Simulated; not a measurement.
# What PBE and CCSD(T) cost for CH4NNaSi

CH4NNaSi has 8 atoms, and is taken here as neutral and with spin multiplicity 1. A run at the CCSD(T)/def2-TZVPP level (192 basis functions) finished in 78 s, on 2 threads of an Arm Neoverse V2. Every run below took under five minutes.

Neighbour distances include: Si–N 1.71 Å, Si–C 1.69 Å, Na–C 2.23 Å, Si–H 1.49 Å. Single points, computed with an electronic-structure code. Settings: def2-TZVPP (192 functions). Each one ran with 2 threads of an Arm Neoverse V2.

| Method | Energy (hartree) | Correlation energy (hartree) | HOMO–LUMO gap (eV) | Wall time | Notes |
| --- | --- | --- | --- | --- | --- |
| PBE-D4 | −546.67252 | – | – | 2.3 s |  |
| r²SCAN-D4 | −546.94110 | – | – | 5.5 s |  |
| B3LYP-D4 | −547.10070 | – | – | 3.0 s |  |
| PBE0-D4 | −546.71677 | – | 2.97 | 3.4 s |  |
| ωB97M-V | −546.97344 | – | – | 11 s |  |
| CCSD(T) | −546.15883 | −0.73842 | – | 78 s | 8 frozen orbitals |

At the same numerical settings on the same kind of machine, r²SCAN-D4 took about 2.4 times as long as PBE-D4, ωB97M-V about 4.8 times and CCSD(T) about 34 times.

The CCSD(T) run was launched with `dft run in.yaml --threads 2 --pin off --events-out ev --progress --plain --max-ram 4352MiB`.

Each time is the wall time of a single run on a host shared with other jobs, which makes it rough. The times of the program are those of a development build of December 2026. Unless noted, its times include a search for a lower state from other starts. Results belong to these settings; their convergence is not shown here.
